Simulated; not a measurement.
# The cost of calculations on C2H8GeO

C2H8GeO has 12 atoms, and is taken here as neutral and with spin multiplicity 1. A run at the r²SCAN-D4/def2-SVP level (114 basis functions) finished in 2.7 s, on 2 threads of an AMD EPYC 7R43 (Zen 3). Every run below took under ten seconds.

Neighbour distances: Ge–C 2.05 to 2.06 Å, O–H 0.96 Å, C–H 1.09 Å. No bond of normal length joins C2H6Ge and H2O, which come within 2.38 Å. Single points, computed with an electronic-structure code. Each run used 2 threads of an AMD EPYC 7R43 (Zen 3).
- r²SCAN-D4 (def2-SVP, 114 functions; no search from other starts): 2.7 s; energy −2232.75437 hartree
- HF (STO-3G, 41 functions): 0.51 s; energy −2205.00716 hartree

No cost ratio is given, since the runs differ in settings.

The r²SCAN-D4/def2-SVP run was launched with `dft run input.yaml --threads 2 --pin off --max-ram 4350MiB --events-out events.jsonl --progress --plain --runs-dir runs`.

Each time is the wall time of a single run on a host shared with other jobs, which makes it rough. The times of the program are those of a development build of December 2026. Unless noted, its times include a search for a lower state from other starts. The results hold for the settings shown, and need not be converged.
